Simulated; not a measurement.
What PBEsol and HSE06 cost for Mg3CdO4

The system is a periodic cell of composition Mg3CdO4. A run at the HSE06+SOC level (128 atoms, 1×1×1 k mesh) finished in 11 min, on one NVIDIA GB300 GPU and 8 threads of an Arm Neoverse V2.

Cell: 128 atoms, space group P1, edges of 12.334 Å, angles of 60°, 10.37 Å³ per atom. Single point with forces, populations and analysis of states, run with an electronic-structure code. Settings: plane waves to 420 eV with PAW; a 1×1×1 k mesh; noncollinear spin. HSE06+SOC took 11 min on one NVIDIA GB300 GPU and 8 threads of an Arm Neoverse V2. Result: gap 3.69 eV, largest force 0.165 eV/Å.

Starting cell: 128 atoms, space group P1, edges of 12.257 Å, angles of 60°, 10.17 Å³ per atom. Relaxation of the atoms and part of the cell, run with an electronic-structure code. Further output: populations. Settings: plane waves to 420 eV with PAW; a 1×1×1 shifted k mesh; no spin polarisation. PBEsol took 12 s on one NVIDIA GB300 GPU and 8 threads of an Arm Neoverse V2. Result: relaxed volume 10.37 Å³/atom, gap 2.75 eV.

The HSE06+SOC run was launched with:
    dft run in.yaml --threads 8 --pin off --max-ram 118750MiB --runs-dir r --events-out ev --progress --plain --backend cuda --devices 0,

Times are wall-clock times, each measured once on a host shared with other jobs, which makes it rough. Other jobs may have used the GPU too. The program was a development build of December 2026, and later builds may differ in speed. With spin, its times can include a search for a lower state. Gaps are read on the k mesh, which can miss the band edges. The results hold for the settings shown, and need not be converged.
